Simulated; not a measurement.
The cost of calculations on BSi2NH8

BSi2NH8 (SMILES B[SiH2]N[SiH3]) has 12 atoms, and is taken here as neutral and with spin multiplicity 1. A run at the CCSD(T)/def2-TZVPP level (258 basis functions) finished in 1.9 min, on 4 threads of an Arm Neoverse V1. Every run below took under five minutes.

Neighbour distances include: Si–N 1.72 to 1.73 Å, B–Si 2.00 Å, Si–H 1.49 to 1.50 Å, N–H 1.01 Å. Single points, run with an electronic-structure code. Each run used 4 threads of an Arm Neoverse V1.

Method     Basis                       Energy (hartree)  Correlation energy (hartree)  HOMO–LUMO gap (eV)  Dipole (D)  Wall time  Notes
PBE-D4     def2-TZVPP (258 functions)  −663.02059        –                             2.62                1.07        2.7 s      also forces
r²SCAN-D4  def2-TZVPP (258 functions)  −663.33954        –                             3.26                1.13        5.0 s      also forces
PBE0-D4    def2-TZVPP (258 functions)  −663.09811        –                             4.93                –           3.2 s
ωB97M-V    def2-TZVPP (258 functions)  −663.34835        –                             9.15                1.17        13 s       also forces
ωB97X-V    def2-TZVPP (258 functions)  −663.33462        –                             9.53                –           8.5 s
B2PLYP     def2-TZVPP (258 functions)  −663.12794        –                             –                   –           6.0 s      12 frozen orbitals
MP2        def2-QZVPP (494 functions)  −662.35047        −0.60261                      –                   –           23 s       12 frozen orbitals
CCSD(T)    def2-TZVPP (258 functions)  −662.37163        −0.64651                      –                   –           1.9 min    12 frozen orbitals

With matching settings and hardware, r²SCAN-D4/def2-TZVPP took about 1.8 times as long as PBE-D4/def2-TZVPP, and ωB97M-V/def2-TZVPP about 4.6 times. No ratio to PBE-D4/def2-TZVPP is drawn for the other higher levels, since the runs differ in settings.

The CCSD(T)/def2-TZVPP run was launched with:
    dft run in.yaml --threads 4 --pin off --events-out ev --progress --plain --max-ram 10444MiB

Times are wall-clock times, each measured once on a host shared with other jobs, which makes it rough. The times of the program are those of a development build of December 2026. Unless noted, its times include a search for a lower state from other starts. The results hold for the settings shown, and need not be converged.
